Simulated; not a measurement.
# SnSiHCl2F: results and run times by method

SnSiHCl2F (SMILES F[SiH](Cl)[Sn][Cl]) has 6 atoms, and is taken here as neutral and with spin multiplicity 3, which need not be its ground state. A run at the PBE0/def2-TZVPD level (240 basis functions) finished in 24 s, on 1 thread of an Intel Xeon 6975P-C (Granite Rapids). Every run below took under a minute.

Neighbour distances include: Sn–Cl 2.42 Å, Sn–Si 2.65 Å, Si–Cl 2.15 Å, Si–F 1.63 Å. Single point, run with an electronic-structure code. Settings: def2-TZVPD (240 functions); unrestricted; core potential. PBE0 took 24 s on 1 thread of an Intel Xeon 6975P-C (Granite Rapids). Result: energy −1524.30515 hartree.

Another geometry was used too. Neighbour distances include: Sn–Cl 2.34 Å, Sn–Si 2.71 Å, Si–Cl 2.06 Å, Si–F 1.63 Å. Single point, computed with an electronic-structure code. Settings: def2-SVP (99 functions); unrestricted; no search from other starts; core potential. r²SCAN-D4 took 3.6 s on 1 thread of an Intel Xeon 6975P-C (Granite Rapids). Result: energy −1524.23247 hartree.

The PBE0/def2-TZVPD run was launched with `dft run input.yaml --threads 1 --pin off --max-ram 2610MiB --events-out events.jsonl --progress --plain --runs-dir runs`.

Times are wall-clock times, each measured once on a shared host, where other jobs can slow it. The program was a development build of December 2026, and later builds may differ in speed. Unless noted, its times include a search for a lower state from other starts. Results belong to these settings; their convergence is not shown here.
